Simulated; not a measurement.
MnSn7O16: results and run times by method

The system is a supercell of composition MnSn7O16 with a charge of −1 per cell. A run at the r²SCAN level (24 atoms, 4×4×4 k mesh) finished in 1.7 min, on 4 threads of an Intel Xeon Platinum 8581C (Emerald Rapids). Every run below took under five minutes.

Starting cell: 24 atoms, edges of 7.420 Å, angles of 100.6°, 100.6° and 129.1°, 11.92 Å³ per atom. Relaxation of the atoms, run with an electronic-structure code. Further output: populations and field gradients. Settings: plane waves to 420 eV with PAW; a 4×4×4 k mesh; spin-polarised. PBE took 2.4 min on 4 threads of an Intel Xeon Platinum 8581C (Emerald Rapids). Result: no gap, net moment 3.97 μB.

Cell: 24 atoms, edges of 7.420 Å, angles of 100.6°, 100.6° and 129.1°, 11.92 Å³ per atom. Its atoms' positions may differ from those above. Single point with forces, stress, populations and field gradients, computed with an electronic-structure code. Settings: plane waves to 500 eV with PAW; a 4×4×4 k mesh; spin-polarised. r²SCAN took 1.7 min on 4 threads of an Intel Xeon Platinum 8581C (Emerald Rapids). Result: gap 0.10 eV, largest force 0.965 eV/Å, net moment 4.00 μB.

The forces show that the atoms are well away from equilibrium.

The r²SCAN run was launched with:
    dft run input.yaml --threads 4 --pin off --max-ram 10240MiB --backend cpu --events-out ev --progress --plain --runs-dir out

Times are wall-clock times, each measured once on a host shared with other jobs, which makes it rough. The times of the program are those of a development build of December 2026. With spin, its times can include a search for a lower state. Gaps lie between the cell's highest filled and lowest empty level on the k mesh. The results hold for the settings shown, and need not be converged.
